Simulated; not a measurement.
C5H7NSi: results and run times by method

C5H7NSi (SMILES N#CC1CC1=C[SiH3]) has 14 atoms, and is taken here as neutral and with spin multiplicity 1. A run at the r²SCAN-D4/def2-SVP level (137 basis functions) took 2.0 s, on 4 threads of an Arm Neoverse V2. Every run below took under ten seconds.

Neighbour distances include: Si–C 1.89 Å, C–N 1.15 Å, C–C 1.31 to 1.53 Å, Si–H 1.46 to 1.47 Å. Single points, computed with an electronic-structure code. Each run used 4 threads of an Arm Neoverse V2.

Method     Basis                     Energy (hartree)  Wall time  Notes
r²SCAN-D4  def2-SVP (137 functions)  −538.44318        2.0 s      no search from other starts
HF         STO-3G (46 functions)     −530.34498        0.16 s

No cost ratio is given, since the runs differ in settings.

The r²SCAN-D4/def2-SVP run was launched with:
    dft run input.yaml --threads 4 --pin off --max-ram 7830MiB --events-out events.jsonl --progress --plain --runs-dir runs

Each time is the wall time of a single run on a shared host, where other jobs can slow it. The program was a development build of December 2026, and later builds may differ in speed. Unless noted, its times include a search for a lower state from other starts. The results hold for the settings shown, and need not be converged.
